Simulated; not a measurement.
The cost of calculations on CHAlGa

CHAlGa has 4 atoms, and is taken here as neutral and with spin multiplicity 4, which need not be its ground state. A run at the CCSDT(Q)/cc-pVDZ level (64 basis functions) finished in 2.2 min, on 1 thread of an Arm Neoverse V1.

Neighbour distances: Ga–C 2.00 Å, Al–C 1.96 Å, Ga–H 1.61 Å. Single points, computed with an electronic-structure code. Settings: unrestricted. Each one ran with 1 thread of an Arm Neoverse V1.

Method    Basis                   Energy (hartree)  Correlation energy (hartree)  Dipole (D)  Wall time  Notes
BLYP      cc-pVDZ (64 functions)  −2205.83555       –                             –           7.0 s
PBE       cc-pVDZ (64 functions)  −2205.29024       –                             –           7.0 s
r²SCAN    cc-pVDZ (64 functions)  −2205.70667       –                             0.34        17 s       also forces
HF        cc-pVDZ (64 functions)  −2203.45682       –                             –           5.0 s
B3LYP     cc-pVDZ (64 functions)  −2205.84401       –                             –           5.5 s
PBE0      cc-pVDZ (64 functions)  −2205.35577       –                             0.14        8.0 s      also forces
ωB97X-V   cc-pVDZ (64 functions)  −2205.52799       –                             –           18 s
B2PLYP    cc-pVDZ (64 functions)  −2205.19202       –                             –           9.0 s      20 frozen orbitals
MP2       STO-3G (33 functions)   −2177.88528       −0.05510                      –           8.0 s      20 frozen orbitals; also forces
RPA@PBE   cc-pVDZ (64 functions)  −2203.77708       −0.37394                      –           11 s       20 frozen orbitals
CCSD      cc-pVDZ (64 functions)  −2203.66551       −0.20869                      –           21 s       20 frozen orbitals
CCSD(T)   cc-pVDZ (64 functions)  −2203.67234       −0.21552                      –           27 s       20 frozen orbitals; also forces
CCSDT(Q)  cc-pVDZ (64 functions)  −2203.67471       −0.21789                      –           2.2 min    20 frozen orbitals

No ratio to PBE/cc-pVDZ is drawn for the higher levels, because of different settings or searches for a lower state. ⟨S²⟩ of the unrestricted determinant reaches 4.20, against 3.75 for a pure spin state. CCSDT(Q)/cc-pVDZ lies 2.37 millihartree below CCSD(T)/cc-pVDZ.

The CCSDT(Q)/cc-pVDZ run was launched with:
    dft run in.yaml --threads 1 --pin off --events-out ev --progress --plain --max-ram 2393MiB

Each time is the wall time of a single run on a host shared with other jobs, which makes it rough. The times of the program are those of a development build of December 2026. Unless noted, its times include a search for a lower state from other starts. Results belong to these settings; their convergence is not shown here.
